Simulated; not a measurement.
# BiTe2 at 3 levels of theory: results, times and hardware

BiTe2 has 3 atoms, and is taken here with a charge of −1 and with spin multiplicity 3, which need not be its ground state. A run at the PBE0-D4/def2-TZVPD level (174 basis functions) took 11 s, on 4 threads of an Arm Neoverse V1. Every run below took under a minute.

Neighbour distances: Bi–Te 2.87 Å, Te–Te 2.83 Å. Single points, computed with an electronic-structure code. Settings: def2-TZVPD (174 functions); unrestricted; no search from other starts; core potential. Hardware for each run: 4 threads of an Arm Neoverse V1.
- PBE-D4 (started from an earlier run): 4.8 s; energy −750.83649 hartree
- r²SCAN-D4 (started from an earlier run): 11 s; energy −751.12305 hartree
- PBE0-D4: 11 s; energy −750.84011 hartree

No ratio to PBE-D4 is drawn for r²SCAN-D4 or PBE0-D4, because of different settings or a start from an earlier run. The highest filled level lies above zero in at least one run, where the extra charge is then held only by the finite basis.

The PBE0-D4 run was launched with `dft run in.yaml --threads 4 --pin off --events-out ev --progress --plain --max-ram 3916MiB`.

Each time is the wall time of a single run on a shared host, where other jobs can slow it. The times of the program are those of a development build of December 2026. Results belong to these settings; their convergence is not shown here.
